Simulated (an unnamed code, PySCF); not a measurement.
# CH11PSSi3 at 3 levels of theory: results, times and hardware

CH11PSSi3 (SMILES CS[SiH2]P[SiH2][SiH3]) has 17 atoms, and is taken here as neutral and with spin multiplicity 1. An NMR calculation at the PBE0/pcSseg-1 level (192 basis functions) finished in PySCF, on 1 thread of an Arm Neoverse N1.

Neighbour distances include: Si–S 2.15 Å, Si–P 2.22 to 2.25 Å, Si–Si 2.32 Å, C–S 1.82 Å. Single points, computed with the unnamed code. Each one ran with 4 threads of an Arm Neoverse V1.

| Method | Basis | Energy (hartree) | Wall time | Notes |
| --- | --- | --- | --- | --- |
| r²SCAN-D4 | def2-SVP (159 functions) | −1652.08039 | 3.3 s | no search from other starts |
| HF | STO-3G (61 functions) | −1630.77770 | 0.30 s |  |

No ratio is drawn from the two times, since the runs differ in settings.

Another geometry was used too. Neighbour distances include: Si–S 2.14 Å, Si–P 2.23 to 2.24 Å, Si–Si 2.32 Å, C–S 1.82 Å. NMR calculation with field gradients, run with PySCF 2.14.0 (with in-house routines). Settings: pcSseg-1 (192 functions); density fitting; PBE0 on 1 thread of an Arm Neoverse N1. Result: mean C shielding 172.4 ppm, mean H shielding 28.41 ppm, HOMO–LUMO gap 6.35 eV.

The r²SCAN-D4/def2-SVP run was launched with `dft run input.yaml --threads 4 --pin off --max-ram 7830MiB --events-out events.jsonl --progress --plain --runs-dir runs`.

Each time is the wall time of a single run on a shared host, where other jobs can slow it. The times of the unnamed code are those of a development build of December 2026. Unless noted, its times include a search for a lower state from other starts. Results belong to these settings; their convergence is not shown here.
